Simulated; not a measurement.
Timings for SiH3F2: PBE, CCSD(T) and more

SiH3F2 (SMILES F[SiH3].[F-]) has 6 atoms, and is taken here with a charge of −1 and with spin multiplicity 1. A run at the CCSD(T)/def2-TZVPPD level (179 basis functions) took 43 s, on 2 threads of an Arm Neoverse V1. Every run below took under a minute.

Neighbour distances: Si–F 1.74 Å, Si–H 1.51 Å. No bond of normal length joins F and SiH3F, which come within 2.61 Å. Single points, run with an electronic-structure code. Settings: def2-TZVPPD (179 functions). Each run used 2 threads of an Arm Neoverse V1.

Method     Energy (hartree)  Correlation energy (hartree)  HOMO–LUMO gap (eV)  Wall time  Notes
PBE-D4     −490.83024        –                             –                   1.5 s
r²SCAN-D4  −491.05612        –                             –                   3.2 s
B3LYP-D4   −491.20584        –                             –                   2.2 s
PBE0-D4    −490.84897        –                             6.24                2.0 s
ωB97M-V    −491.08887        –                             –                   7.0 s
CCSD(T)    −490.42544        −0.71824                      –                   43 s       7 frozen orbitals

On like hardware and at like settings, r²SCAN-D4 took about 2.1 times as long as PBE-D4, ωB97M-V about 4.7 times and CCSD(T) about 29 times.

The CCSD(T) run was launched with:
    dft run in.yaml --threads 2 --pin off --events-out ev --progress --plain --max-ram 5222MiB

Each time is the wall time of a single run on a shared host, where other jobs can slow it. The times of the program are those of a development build of December 2026. Unless noted, its times include a search for a lower state from other starts. Results belong to these settings; their convergence is not shown here.
